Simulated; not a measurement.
# What r²SCAN and CCSD(T) cost for C4H7NOSi

C4H7NOSi (SMILES Cc1ncc([SiH3])o1) has 14 atoms, and is taken here as neutral and with spin multiplicity 1. A run at the CCSD(T)/def2-SVP level (137 basis functions) needed 28 s, on 2 threads of an Intel Xeon Platinum 8488C (Sapphire Rapids). Every run below took under a minute.

Neighbour distances include: Si–C 1.87 Å, C–O 1.36 to 1.38 Å, C–N 1.30 to 1.38 Å, C–C 1.37 to 1.49 Å. Single points, run with an electronic-structure code. Hardware for each run: 2 threads of an Intel Xeon Platinum 8488C (Sapphire Rapids).

| Method | Basis | Energy (hartree) | Correlation energy (hartree) | Wall time | Notes |
| --- | --- | --- | --- | --- | --- |
| MP2 | def2-TZVPP (326 functions) | −575.09448 | −1.19524 | 15 s | 11 frozen orbitals |
| CCSD(T) | def2-SVP (137 functions) | −574.53307 | −1.06166 | 28 s | 11 frozen orbitals |

No cost ratio is given, since the runs differ in settings.

Another geometry was used too. Neighbour distances include: Si–C 1.87 Å, C–O 1.34 to 1.37 Å, C–N 1.30 to 1.36 Å, C–C 1.37 to 1.48 Å. Single point, computed with an electronic-structure code. Settings: def2-SVP (137 functions); no search from other starts. r²SCAN-D4 took 2.0 s on 2 threads of an Intel Xeon Platinum 8488C (Sapphire Rapids). Result: energy −575.60446 hartree, HOMO–LUMO gap 5.01 eV.

The CCSD(T)/def2-SVP run was launched with `dft run input.yaml --threads 2 --pin off --max-ram 5220MiB --events-out events.jsonl --progress --plain --runs-dir runs`.

Times are wall-clock times, each measured once on a shared host, where other jobs can slow it. The times of the program are those of a development build of December 2026. Unless noted, its times include a search for a lower state from other starts. Results belong to these settings; their convergence is not shown here.
